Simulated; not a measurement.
# What HF and r²SCAN cost for CH3ClSi3

CH3ClSi3 (SMILES Cl[Si]1=[Si]=C[SiH2]1) has 8 atoms, and is taken here as neutral and with spin multiplicity 1. A run at the r²SCAN-D4/def2-SVP level (101 basis functions) took 2.0 s, on 2 threads of an Arm Neoverse V1. Every run below took under ten seconds.

Neighbour distances include: Si–Cl 2.10 Å, Si–Si 2.31 to 2.41 Å, Si–C 1.80 to 1.88 Å, Si–H 1.47 to 1.48 Å. Single points, run with an electronic-structure code. Each run used 2 threads of an Arm Neoverse V1.
- r²SCAN-D4 (def2-SVP, 101 functions; no search from other starts): 2.0 s; energy −1367.96434 hartree
- HF (STO-3G, 44 functions): 0.22 s; energy −1350.45093 hartree

No cost ratio is given, since the runs differ in settings.

The r²SCAN-D4/def2-SVP run was launched with `dft run input.yaml --threads 2 --pin off --max-ram 4350MiB --events-out events.jsonl --progress --plain --runs-dir runs`.

Each time is the wall time of a single run on a shared host, where other jobs can slow it. The program was a development build of December 2026, and later builds may differ in speed. Unless noted, its times include a search for a lower state from other starts. The results hold for the settings shown, and need not be converged.
